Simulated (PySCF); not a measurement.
# What mPW1PW91 and PBE0 cost for C6H9FNO

C6H9FNO (SMILES C=C(F)CC#[N+]COC) has 18 atoms, and is taken here with a charge of +1 and with spin multiplicity 1. An NMR calculation at the PBE0/cc-pVDZ level (171 basis functions) took 24 s in PySCF, on 1 thread of an Intel Xeon Platinum 8488C (Sapphire Rapids). Every run below took under a minute.

Neighbour distances include: C–F 1.34 Å, C–O 1.36 to 1.42 Å, C–N 1.15 to 1.43 Å, C–C 1.31 to 1.53 Å. NMR calculations, computed with PySCF 2.14.0 (with in-house routines). Settings: density fitting. Hardware for each run: 1 thread of an Intel Xeon Platinum 8488C (Sapphire Rapids).
- PBE0 (cc-pVDZ, 171 functions; continuum solvent, chloroform): 24 s; mean C shielding 111.1 ppm, mean H shielding 27.02 ppm, HOMO–LUMO gap 6.23 eV
- mPW1PW91 (pcSseg-1, 198 functions): 29 s; mean C shielding 92.6 ppm, mean H shielding 26.89 ppm, HOMO–LUMO gap 5.83 eV

No cost ratio is given, since the runs differ in settings.

Each time is the wall time of a single run on a host shared with other jobs, which makes it rough. Results belong to these settings; their convergence is not shown here.
